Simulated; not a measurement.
# How long does CCSD(T) take for InSi2H6Cl?

InSi2H6Cl has 10 atoms, and is taken here as neutral and with spin multiplicity 1. A run at the CCSD(T)/def2-SVP level (110 basis functions) finished in 9.9 s, on 2 threads of an Intel Xeon Platinum 8259CL (Cascade Lake).

Neighbour distances include: In–Cl 3.04 Å, In–Si 2.62 Å, Si–Cl 2.15 Å, Si–Si 2.35 Å. Single points, run with an electronic-structure code. Settings: core potential. Each one ran with 2 threads of an Intel Xeon Platinum 8259CL (Cascade Lake).
- MP2 (def2-TZVPP, 260 functions; 19 frozen orbitals): 9.9 s; energy −1230.86435 hartree, correlation energy −0.73396 hartree
- CCSD(T) (def2-SVP, 110 functions; 19 frozen orbitals): 9.9 s; energy −1230.26638 hartree, correlation energy −0.50439 hartree

No cost ratio is given, since the runs differ in settings.

Another geometry was used too. Neighbour distances include: In–Cl 2.64 Å, In–Si 2.59 Å, Si–Cl 2.15 Å, Si–Si 2.35 Å. Single point, run with an electronic-structure code. Settings: def2-SVP (110 functions); no search from other starts; core potential. r²SCAN-D4 took 2.5 s on 2 threads of an Intel Xeon Platinum 8259CL (Cascade Lake). Result: energy −1232.59986 hartree, HOMO–LUMO gap 4.66 eV.

The CCSD(T)/def2-SVP run was launched with `dft run input.yaml --threads 2 --pin off --max-ram 4350MiB --events-out events.jsonl --progress --plain --runs-dir runs`.

Each time is the wall time of a single run on a shared host, where other jobs can slow it. The program was a development build of December 2026, and later builds may differ in speed. Unless noted, its times include a search for a lower state from other starts. The results hold for the settings shown, and need not be converged.
